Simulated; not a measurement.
How long does PBE0 take for C39H29F3O?

C39H29F3O (SMILES COc1ccc(-c2ccc(C=Cc3ccc(C=Cc4ccc(C=Cc5ccc(C(F)=C(F)F)cc5)cc4)cc3)cc2)cc1) has 72 atoms, and is taken here as neutral and with spin multiplicity 3, which need not be its ground state. A run at the PBE0-D4/def2-SVP level (747 basis functions) needed 25 s, on one NVIDIA H100 GPU and 2 threads of an AMD EPYC 7R13 (Zen 3). Every run below took under a minute.

Neighbour distances: C–F 1.31 to 1.35 Å, C–O 1.35 to 1.41 Å, C–C 1.35 to 1.48 Å, C–H 1.09 to 1.11 Å. Single points, computed with an electronic-structure code. Settings: def2-SVP (747 functions); unrestricted; no search from other starts; density fitting. Hardware for each run: one NVIDIA H100 GPU and 2 threads of an AMD EPYC 7R13 (Zen 3).

Method   Energy (hartree)  Wall time  Notes
PBE-D4   −1874.73235       9.6 s      started from an earlier run
PBE0-D4  −1874.84144       25 s

No cost ratio is given, since the runs differ in settings.

The PBE0-D4 run was launched with:
    dft run in.yaml --threads 2 --pin off --events-out ev --progress --plain --max-ram 20480MiB --backend cuda --devices 0, --max-vram 18GiB

Times are wall-clock times, each measured once on a host shared with other jobs, which makes it rough. Other jobs may have used the GPU too. The program was a development build of December 2026, and later builds may differ in speed. Results belong to these settings; their convergence is not shown here.
